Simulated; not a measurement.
# C5H5BrNP at 3 levels of theory: results, times and hardware

C5H5BrNP (SMILES Cc1cnc(Br)cp1) has 13 atoms, and is taken here as neutral and with spin multiplicity 1. A run at the CCSD(T)/def2-SVP level (159 basis functions) needed 57 s, on 4 threads of an Arm Neoverse V2. Every run below took under a minute.

Neighbour distances include: C–Br 1.91 Å, C–P 1.73 to 1.74 Å, C–N 1.31 to 1.33 Å, C–C 1.39 to 1.50 Å. Single points, computed with an electronic-structure code. Hardware for each run: 4 threads of an Arm Neoverse V2.

| Method | Basis | Energy (hartree) | Correlation energy (hartree) | Wall time | Notes |
| --- | --- | --- | --- | --- | --- |
| MP2 | def2-TZVPP (346 functions) | −3161.34742 | −1.42082 | 14 s | 20 frozen orbitals |
| CCSD(T) | def2-SVP (159 functions) | −3160.47431 | −1.25596 | 57 s | 20 frozen orbitals |

No ratio is drawn from the two times, since the runs differ in settings.

Another geometry was used too. Neighbour distances include: C–Br 1.92 Å, C–P 1.73 to 1.75 Å, C–N 1.31 to 1.32 Å, C–C 1.38 to 1.50 Å. Single point, run with an electronic-structure code. Settings: def2-SVP (159 functions); no search from other starts. r²SCAN-D4 took 2.5 s on 4 threads of an Arm Neoverse V2. Result: energy −3163.01480 hartree.

The CCSD(T)/def2-SVP run was launched with `dft run input.yaml --threads 4 --pin off --max-ram 7830MiB --events-out events.jsonl --progress --plain --runs-dir runs`.

Each time is the wall time of a single run on a host shared with other jobs, which makes it rough. The times of the program are those of a development build of December 2026. Unless noted, its times include a search for a lower state from other starts. Results belong to these settings; their convergence is not shown here.
